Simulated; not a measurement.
# BH4O3Br: results and run times by method

BH4O3Br has 9 atoms, and is taken here as neutral and with spin multiplicity 1. A run at the CCSD(T)/def2-TZVPP level (228 basis functions) took 2.1 min, on 8 threads of an Arm Neoverse V1. Every run below took under five minutes.

Neighbour distances: B–Br 2.55 Å, B–O 1.35 to 1.54 Å, O–H 0.96 to 1.05 Å. The geometry comes from a search for a transition state. Single points, computed with an electronic-structure code. Each run used 8 threads of an Arm Neoverse V1.

| Method | Basis | Energy (hartree) | Correlation energy (hartree) | HOMO–LUMO gap (eV) | Wall time | Notes |
| --- | --- | --- | --- | --- | --- | --- |
| BLYP-D4 | def2-TZVPP (228 functions) | −2827.32491 | – | – | 1.4 s |  |
| PBE-D4 | def2-TZVPP (228 functions) | −2826.67947 | – | – | 1.4 s |  |
| B97M-V | def2-TZVPP (228 functions) | −2826.81426 | – | – | 5.5 s |  |
| r²SCAN-D4 | def2-TZVPP (228 functions) | −2827.20281 | – | – | 2.8 s |  |
| HF | STO-3G (42 functions) | −2792.97812 | – | – | 0.10 s |  |
| B3LYP-D4 | def2-TZVPP (228 functions) | −2827.38279 | – | – | 2.0 s |  |
| PBE0-D4 | def2-TZVPP (228 functions) | −2826.77213 | – | 7.32 | 2.7 s |  |
| ωB97M-V | def2-TZVPP (228 functions) | −2827.11746 | – | – | 6.0 s |  |
| PBE-QIDH | def2-TZVPP (228 functions) | −2826.42726 | – | – | 4.1 s | 13 frozen orbitals |
| MP2 | def2-QZVPP (437 functions) | −2825.83398 | −1.50629 | – | 23 s | 13 frozen orbitals |
| RPA@PBE | def2-TZVPP (228 functions) | −2825.89983 | −1.69616 | – | 3.9 s | 13 frozen orbitals |
| CCSD(T) | def2-TZVPP (228 functions) | −2825.44081 | −1.17413 | – | 2.1 min | 13 frozen orbitals |

With matching settings and hardware, CCSD(T)/def2-TZVPP took about 23 times as long as B97M-V/def2-TZVPP. No ratio to B97M-V/def2-TZVPP is drawn for the other higher levels, because of different settings or possibly different loads on the hosts.

The CCSD(T)/def2-TZVPP run was launched with `dft run in.yaml --threads 8 --pin off --events-out ev --progress --plain --max-ram 19148MiB`.

Each time is the wall time of a single run on a host shared with other jobs, which makes it rough. The program was a development build of December 2026, and later builds may differ in speed. Unless noted, its times include a search for a lower state from other starts. The results hold for the settings shown, and need not be converged.
